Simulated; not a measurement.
# What HF and r²SCAN cost for GeSi3H2

GeSi3H2 (SMILES [SiH2]=[Si]=[Si]=[Ge]) has 6 atoms, and is taken here as neutral and with spin multiplicity 1. A run at the r²SCAN-D4/def2-SVP level (96 basis functions) took 1.6 s, on 1 thread of an Intel Xeon 6975P-C (Granite Rapids). Every run below took under ten seconds.

Neighbour distances: Ge–Si 2.20 Å, Si–Si 2.19 to 2.23 Å, Si–H 1.50 Å. Single points, computed with an electronic-structure code. Hardware for each run: 1 thread of an Intel Xeon 6975P-C (Granite Rapids).

| Method | Basis | Energy (hartree) | HOMO–LUMO gap (eV) | Wall time | Notes |
| --- | --- | --- | --- | --- | --- |
| r²SCAN-D4 | def2-SVP (96 functions) | −2945.92778 | 0.89 | 1.6 s | no search from other starts |
| HF | STO-3G (47 functions) | −2909.39597 | – | 0.82 s |  |

No cost ratio is given, since the runs differ in settings.

The r²SCAN-D4/def2-SVP run was launched with `dft run input.yaml --threads 1 --pin off --max-ram 2610MiB --events-out events.jsonl --progress --plain --runs-dir runs`.

Each time is the wall time of a single run on a host shared with other jobs, which makes it rough. The times of the program are those of a development build of December 2026. Unless noted, its times include a search for a lower state from other starts. The results hold for the settings shown, and need not be converged.
